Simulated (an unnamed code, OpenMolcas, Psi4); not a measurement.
# NF3 at 3 levels of theory: results, times and hardware

NF3 has 4 atoms, and is taken here with a charge of −1 and with spin multiplicity 2. A run at the RPA@HF/def2-SVP level (56 basis functions) needed 3.7 s in the unnamed code, on 4 threads of an Arm Neoverse N1.

Neighbour distances: N–F 1.36 Å. Single point, run with OpenMolcas 26.06. Settings: ANO-RCC-VDZ (36 functions); unrestricted; DKH2; O3LYP. Result: energy −354.22418 hartree.

The highest filled level lies above zero in at least one run, where the extra charge is then held only by the finite basis.

Another geometry was used too. No bond of normal length joins F, N, F and F, which come within 1.70 Å. The geometry need not be a minimum. Single point, run with the unnamed code. Settings: def2-SVP (56 functions); unrestricted. RPA@HF (4 frozen orbitals) took 3.7 s on 4 threads of an Arm Neoverse N1. Result: energy −352.92085 hartree, correlation energy −0.75062 hartree.

⟨S²⟩ of the unrestricted determinant reaches 1.58, against 0.75 for a pure spin state.

Another geometry was used too. Neighbour distances: N–F 1.37 Å. Single point, run with Psi4 1.11. Settings: def2-SVPD (89 functions); unrestricted; density fitting; density fitting for correlation; MP2 (4 frozen orbitals). Result: energy −352.91158 hartree, correlation energy −0.78121 hartree.

The highest filled level lies above zero in at least one run, where the extra charge is then held only by the finite basis.

The RPA@HF/def2-SVP run was launched with `dft run in.yaml --threads 4 --pin off --events-out ev --progress --plain --max-ram 10444MiB`.

Times are wall-clock times, each measured once on a host shared with other jobs, which makes it rough. The unnamed code was a development build of December 2026, and later builds may differ in speed. Unless noted, its times include a search for a lower state from other starts. The results hold for the settings shown, and need not be converged.
